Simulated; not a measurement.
# What r²SCAN and PBE0 cost for GaAlH2O

GaAlH2O (SMILES [AlH2][O][Ga]) has 5 atoms, and is taken here as neutral and with spin multiplicity 3, which need not be its ground state. A run at the PBE0/def2-TZVPD level (155 basis functions) took 26 s, on 2 threads of an Intel Xeon at 2.5 GHz (Skylake/Cascade Lake). Every run below took under a minute.

Neighbour distances: Ga–O 1.80 Å, Al–O 1.69 Å, Al–H 1.59 Å. Single point, run with an electronic-structure code. Settings: def2-TZVPD (155 functions); unrestricted. PBE0 took 26 s on 2 threads of an Intel Xeon at 2.5 GHz (Skylake/Cascade Lake). Result: energy −2243.24355 hartree.

Another geometry was used too. Neighbour distances: Ga–O 1.83 Å, Al–O 1.67 Å, Al–H 1.54 Å. Single point, computed with an electronic-structure code. Settings: def2-SVP (74 functions); unrestricted; no search from other starts. r²SCAN-D4 took 4.8 s on 2 threads of an Intel Xeon at 2.5 GHz (Skylake/Cascade Lake). Result: energy −2243.19528 hartree.

The PBE0/def2-TZVPD run was launched with `dft run input.yaml --threads 2 --pin off --max-ram 4350MiB --events-out events.jsonl --progress --plain --runs-dir runs`.

Times are wall-clock times, each measured once on a shared host, where other jobs can slow it. The program was a development build of December 2026, and later builds may differ in speed. Unless noted, its times include a search for a lower state from other starts. The results hold for the settings shown, and need not be converged.
